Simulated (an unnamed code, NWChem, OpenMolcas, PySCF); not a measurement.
# What PBE and CCSD(T) cost for C2H4NOSi

C2H4NOSi (SMILES C[SiH]N=C=O) has 9 atoms, and is taken here as neutral and with spin multiplicity 4, which need not be its ground state. A run at the CCSD(T)/def2-SVP level (94 basis functions) took 4.4 min in the unnamed code, on 1 thread of an Arm Neoverse V1.

Neighbour distances include: Si–N 1.71 Å, Si–C 1.87 Å, C–O 1.17 Å, C–N 1.19 Å. Single points, run with the unnamed code. Settings: def2-SVP (94 functions); unrestricted. Hardware for each run: 1 thread of an Arm Neoverse V1.

| Method | Energy (hartree) | Correlation energy (hartree) | Wall time | Notes |
| --- | --- | --- | --- | --- |
| PBE | −497.21514 | – | 24 s |  |
| SVWN5 | −494.74873 | – | 11 s |  |
| r²SCAN | −497.46302 | – | 68 s |  |
| HF | −495.83636 | – | 22 s |  |
| B3LYP | −497.61613 | – | 37 s |  |
| CAM-B3LYP | −497.49997 | – | 55 s |  |
| PBE0 | −497.23908 | – | 47 s |  |
| B2PLYP | −497.25151 | – | 50 s | 9 frozen orbitals |
| MP2 | −496.46855 | −0.63219 | 29 s | 9 frozen orbitals |
| RPA@PBE | −496.84301 | −1.09515 | 41 s | 9 frozen orbitals |
| CCSD(T) | −496.54320 | −0.70683 | 4.4 min | 9 frozen orbitals |

No ratio to PBE is drawn for the higher levels, because of different settings or searches for a lower state. MP2 gives 89 % of the correlation energy of CCSD(T).

The geometry is the same as above. Single points, run with OpenMolcas 26.06. Settings: def2-SVP (94 functions); unrestricted. Each one ran with 1 thread of an Intel Xeon Platinum 8259CL (Cascade Lake).

| Method | Energy (hartree) | Dipole (D) |
| --- | --- | --- |
| PBE | −497.21514 | 1.90 |
| r²SCAN | −497.46302 | 2.23 |
| HF | −495.83636 | 3.19 |
| B3LYP | −497.61613 | 2.27 |

The geometry is the same as above. Single points, computed with PySCF 2.14.0. Settings: def2-SVP (94 functions); unrestricted. Each one ran with 1 thread of an Arm Neoverse V1.

| Method | Energy (hartree) | Dipole (D) |
| --- | --- | --- |
| PBE | −497.21514 | 1.90 |
| r²SCAN | −497.46301 | 2.23 |
| B3LYP | −497.61613 | 2.27 |

The geometry is the same as above. Single points, computed with NWChem 7.3.0. Settings: def2-SVP (94 functions); unrestricted. Each one ran with 1 thread of an Intel Xeon Platinum 8488C (Sapphire Rapids).

| Method | Energy (hartree) | Correlation energy (hartree) | Dipole (D) | Notes |
| --- | --- | --- | --- | --- |
| PBE | −497.21514 | – | 1.90 |  |
| HF | −495.83636 | – | 3.19 |  |
| PBE0 | −497.23908 | – | 2.36 |  |
| MP2 | −496.46855 | −0.63219 | – | 9 frozen orbitals |

The CCSD(T) run was launched with `dft run in.yaml --threads 1 --pin off --max-ram 3480MiB --events-out events.jsonl --progress --plain --runs-dir runs`.

Times are wall-clock times, each measured once on a host shared with other jobs, which makes it rough. The times of the unnamed code are those of a development build of December 2026. Unless noted, its times include a search for a lower state from other starts. Results belong to these settings; their convergence is not shown here.
